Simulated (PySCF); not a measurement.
# The cost of calculations on C2HN

C2HN has 4 atoms, and is taken here with a charge of +1 and with spin multiplicity 2. A run at the CCSDT/STO-3G level (16 basis functions) finished in 4.8 s in PySCF, on 1 thread of an Arm Neoverse V1. Every run below took under ten seconds.

Neighbour distances: C–N 1.20 Å, C–C 1.27 Å, C–H 1.05 Å. Single points, run with PySCF 2.14.0. Settings: STO-3G (16 functions); unrestricted. Hardware for each run: 1 thread of an Arm Neoverse V1.

| Method | Energy (hartree) | Correlation energy (hartree) | Wall time | Notes |
| --- | --- | --- | --- | --- |
| PBE | −129.21884 | – | 4.2 s |  |
| SVWN5 | −128.20550 | – | 2.6 s |  |
| r²SCAN | −129.31767 | – | 9.3 s |  |
| B3LYP | −129.36824 | – | 4.5 s |  |
| M06-2X | −129.36420 | – | 6.9 s |  |
| PBE0 | −129.23103 | – | 4.2 s |  |
| B2PLYP | −129.19997 | – | 4.8 s | 3 frozen orbitals |
| MP2 | −128.80894 | −0.13012 | 1.1 s | 3 frozen orbitals |
| CISD | −128.84414 | −0.16532 | 1.4 s | 3 frozen orbitals |
| CCSD(T) | −128.87166 | −0.19284 | 1.4 s | 3 frozen orbitals |
| CCSDT | −128.87408 | −0.19526 | 4.8 s | 3 frozen orbitals |

At the same numerical settings on the same kind of machine, PBE0 took about as long as PBE, B2PLYP about 1.1 times as long and CCSDT about 1.1 times as long. No ratio to PBE is drawn for MP2, CISD or CCSD(T), because of a very short run. ⟨S²⟩ of the unrestricted determinant reaches 1.21, against 0.75 for a pure spin state. CCSDT lies 2.42 millihartree below CCSD(T). The T1 diagnostic reaches 0.075, so coupled cluster is less dependable here than usual.

The CCSDT run was launched with `OMP_NUM_THREADS=1 python input.py`.

Times are wall-clock times, each measured once on a host shared with other jobs, which makes it rough. The results hold for the settings shown, and need not be converged.
